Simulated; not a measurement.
# How long does CCSD(T) take for CH5AlFGaSi?

CH5AlFGaSi (SMILES C[Si]1(F)[AlH][GaH]1) has 10 atoms, and is taken here as neutral and with spin multiplicity 1. A run at the CCSD(T)/def2-TZVPP level (264 basis functions) needed 3.5 min, on 4 threads of an Arm Neoverse V2.

Neighbour distances include: Ga–Si 2.61 Å, Ga–Al 2.45 Å, Al–Si 2.34 Å, Si–F 1.61 Å. Single points, computed with an electronic-structure code. Hardware for each run: 4 threads of an Arm Neoverse V2.

| Method | Basis | Energy (hartree) | Correlation energy (hartree) | HOMO–LUMO gap (eV) | Dipole (D) | Wall time | Notes |
| --- | --- | --- | --- | --- | --- | --- | --- |
| BLYP-D4 | def2-TZVPP (264 functions) | −2597.89186 | – | 1.91 | – | 2.6 s |  |
| revPBE-D4 | def2-TZVPP (264 functions) | −2597.56035 | – | 1.95 | – | 2.4 s |  |
| B97M-V | def2-TZVPP (264 functions) | −2597.30489 | – | 2.16 | – | 11 s |  |
| r²SCAN-D4 | def2-TZVPP (264 functions) | −2597.70665 | – | 2.19 | 1.81 | 6.0 s | also forces |
| CAM-B3LYP-D4 | def2-TZVPP (264 functions) | −2597.91129 | – | 5.40 | – | 4.9 s |  |
| HSE06-D4 | def2-TZVPP (264 functions) | −2597.18675 | – | 2.65 | – | 4.3 s |  |
| PBE0-D4 | def2-TZVPP (264 functions) | −2597.20653 | – | 3.39 | – | 4.0 s |  |
| PBE-QIDH | def2-TZVPP (264 functions) | −2596.66214 | – | – | – | 8.0 s | 21 frozen orbitals |
| MP2 | def2-QZVPP (493 functions) | −2595.60504 | −1.14813 | – | – | 29 s | 21 frozen orbitals |
| RPA@PBE | def2-TZVPP (264 functions) | −2595.70744 | −1.39676 | – | – | 6.0 s | 21 frozen orbitals |
| CCSD(T) | def2-TZVPP (264 functions) | −2595.31633 | −0.92151 | – | – | 3.5 min | 21 frozen orbitals |

With matching settings and hardware, PBE-QIDH/def2-TZVPP took about 3.1 times as long as BLYP-D4/def2-TZVPP, RPA@PBE/def2-TZVPP about 2.3 times and CCSD(T)/def2-TZVPP about 80 times. No ratio to BLYP-D4/def2-TZVPP is drawn for r²SCAN-D4/def2-TZVPP or MP2/def2-QZVPP, since the runs differ in settings.

The CCSD(T)/def2-TZVPP run was launched with `dft run in.yaml --threads 4 --pin off --events-out ev --progress --plain --max-ram 10444MiB`.

Times are wall-clock times, each measured once on a host shared with other jobs, which makes it rough. The times of the program are those of a development build of December 2026. Unless noted, its times include a search for a lower state from other starts. Results belong to these settings; their convergence is not shown here.
